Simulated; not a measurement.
# Zr31O63: results and run times by method

The system is a supercell of composition Zr31O63. A run at the HSE06 level (94 atoms, 1×1×1 shifted k mesh) needed 45 s, on one NVIDIA GB200 GPU and 8 threads of an Arm Neoverse V2. Every run below took under a minute.

Cell: 94 atoms, edges of 10.256, 10.423 and 10.590 Å, angles of 90°, 99.6° and 90°, 11.87 Å³ per atom. Single points with forces, populations and analysis of states, run with an electronic-structure code. Settings: a 1×1×1 shifted k mesh; no spin polarisation; symmetry off. Each one ran with one NVIDIA GB200 GPU and 8 threads of an Arm Neoverse V2.

| Method | Basis | Gap (eV) | Largest force (eV/Å) | Wall time |
| --- | --- | --- | --- | --- |
| r²SCAN | PAW, 500 eV | 0.05 | 0.222 | 4.8 s |
| HSE06 | PAW, 420 eV | 0.29 | 0.651 | 45 s |

No cost ratio is given, since the runs differ in settings.

The HSE06 run was launched with `dft run in.yaml --threads 8 --pin off --max-ram 118750MiB --runs-dir r --events-out ev --progress --plain --backend cuda --devices 0, --max-vram 170GiB`.

Times are wall-clock times, each measured once on a shared host, where other jobs can slow it. Other jobs may have used the GPU too. The program was a development build of December 2026, and later builds may differ in speed. Gaps lie between the cell's highest filled and lowest empty level on the k mesh. The results hold for the settings shown, and need not be converged.
